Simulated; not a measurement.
# What PBE and B3LYP cost for AlH2OF2

AlH2OF2 has 6 atoms, and is taken here as neutral and with spin multiplicity 2. A geometry optimisation at the B3LYP/def2-SVP level (70 basis functions) finished in 20 s, on 2 threads of an Intel Xeon Platinum 8259CL (Cascade Lake).

Neighbour distances at the start: Al–F 1.68 Å, Al–O 2.05 Å, O–H 0.97 to 0.99 Å. Geometry optimisation, computed with an electronic-structure code. Settings: def2-SVP (70 functions); unrestricted. B3LYP took 20 s on 2 threads of an Intel Xeon Platinum 8259CL (Cascade Lake). Result: energy −518.39741 hartree, dipole 3.66 D.

Neighbour distances at the start: Al–F 1.69 to 1.71 Å, Al–O 2.06 Å, O–H 0.98 to 0.99 Å. Geometry optimisation, computed with an electronic-structure code. Settings: def2-SVP (70 functions); unrestricted. PBE took 10 s on 2 threads of an Intel Xeon Platinum 8259CL (Cascade Lake). Result: energy −517.96623 hartree, dipole 4.78 D.

The B3LYP run was launched with `dft run input.yaml --threads 2 --pin off --max-ram 3072MiB --backend cpu --events-out ev --progress --plain --runs-dir out`.

Each time is the wall time of a single run on a shared host, where other jobs can slow it. The program was a development build of December 2026, and later builds may differ in speed. Unless noted, its times include a search for a lower state from other starts. Results belong to these settings; their convergence is not shown here.
